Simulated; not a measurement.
# The cost of calculations on BHOBr

BHOBr has 4 atoms, and is taken here with a charge of −1 and with spin multiplicity 1. A run at the CCSD(T)/def2-TZVPPD level (151 basis functions) finished in 49 s, on 2 threads of an Intel Xeon at 2.5 GHz.

Neighbour distances: O–Br 1.72 Å, B–Br 1.94 Å, B–H 1.24 Å. Single points, run with an electronic-structure code. Settings: def2-TZVPPD (151 functions). Each one ran with 2 threads of an Intel Xeon at 2.5 GHz.

| Method | Energy (hartree) | Correlation energy (hartree) | HOMO–LUMO gap (eV) | Wall time | Notes |
| --- | --- | --- | --- | --- | --- |
| PBE-D4 | −2674.25014 | – | – | 2.9 s |  |
| r²SCAN-D4 | −2674.67218 | – | – | 5.0 s |  |
| B3LYP-D4 | −2674.77913 | – | – | 4.5 s |  |
| PBE0-D4 | −2674.32554 | – | 3.74 | 3.6 s |  |
| ωB97M-V | −2674.55839 | – | – | 12 s |  |
| CCSD(T) | −2673.09422 | −0.68671 | – | 49 s | 11 frozen orbitals |

On like hardware and at like settings, r²SCAN-D4 took about 1.7 times as long as PBE-D4, ωB97M-V about 4.0 times and CCSD(T) about 17 times.

The CCSD(T) run was launched with `dft run in.yaml --threads 2 --pin off --events-out ev --progress --plain --max-ram 4352MiB`.

Each time is the wall time of a single run on a shared host, where other jobs can slow it. The times of the program are those of a development build of December 2026. Unless noted, its times include a search for a lower state from other starts. The results hold for the settings shown, and need not be converged.
